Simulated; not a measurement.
What PBE and CCSD(T) cost for Cs2F

Cs2F has 3 atoms, and is taken here as neutral and with spin multiplicity 2. A run at the CCSD(T)/def2-TZVPP level (103 basis functions) finished in 23 s, on 4 threads of an AMD EPYC 7571, building on an earlier run. Every run below took under a minute.

Neighbour distances: Cs–Cs 4.63 Å, Cs–F 2.56 Å. Single points, computed with an electronic-structure code. Settings: unrestricted; core potential. Hardware for each run: 4 threads of an AMD EPYC 7571.

Method     Basis                       Energy (hartree)  Correlation energy (hartree)  Dipole (D)  Wall time  Notes
PBE-D4     def2-TZVP (89 functions)    −140.19644        –                             –           3.9 s      no search from other starts; started from an earlier run
revPBE-D4  def2-TZVP (89 functions)    −140.30363        –                             –           3.7 s      no search from other starts; started from an earlier run
r²SCAN-D4  def2-TZVP (89 functions)    −140.25210        –                             –           7.0 s      no search from other starts; started from an earlier run
HF         def2-TZVP (89 functions)    −139.27056        –                             –           1.0 s      no search from other starts; started from an earlier run
B3LYP      def2-mTZVPP (82 functions)  −140.29027        –                             –           11 s
HSE06-D4   def2-TZVP (89 functions)    −140.17031        –                             1.31        5.5 s      no search from other starts; started from an earlier run; also forces
PBE0-D4    def2-TZVP (89 functions)    −140.17686        –                             –           19 s       started from an earlier run
B2PLYP     def2-TZVP (89 functions)    −140.05796        –                             –           5.5 s      1 frozen orbital; no search from other starts; started from an earlier run
MP2        def2-TZVP (89 functions)    −139.74902        −0.47845                      –           1.4 s      1 frozen orbital; no search from other starts; started from an earlier run
RPA@PBE    def2-TZVP (89 functions)    −139.96560        −0.72350                      –           4.7 s      1 frozen orbital; no search from other starts; started from an earlier run
CCSD(T)    def2-TZVPP (103 functions)  −139.86362        −0.59155                      –           23 s       1 frozen orbital; no search from other starts; started from an earlier run

No ratio to PBE-D4/def2-TZVP is drawn for the higher levels, because of different settings or a start from an earlier run.

The CCSD(T)/def2-TZVPP run was launched with:
    dft run in.yaml --threads 4 --pin off --events-out ev --progress --plain --max-ram 3916MiB

Each time is the wall time of a single run on a host shared with other jobs, which makes it rough. The times of the program are those of a development build of December 2026. Unless noted, its times include a search for a lower state from other starts. Results belong to these settings; their convergence is not shown here.
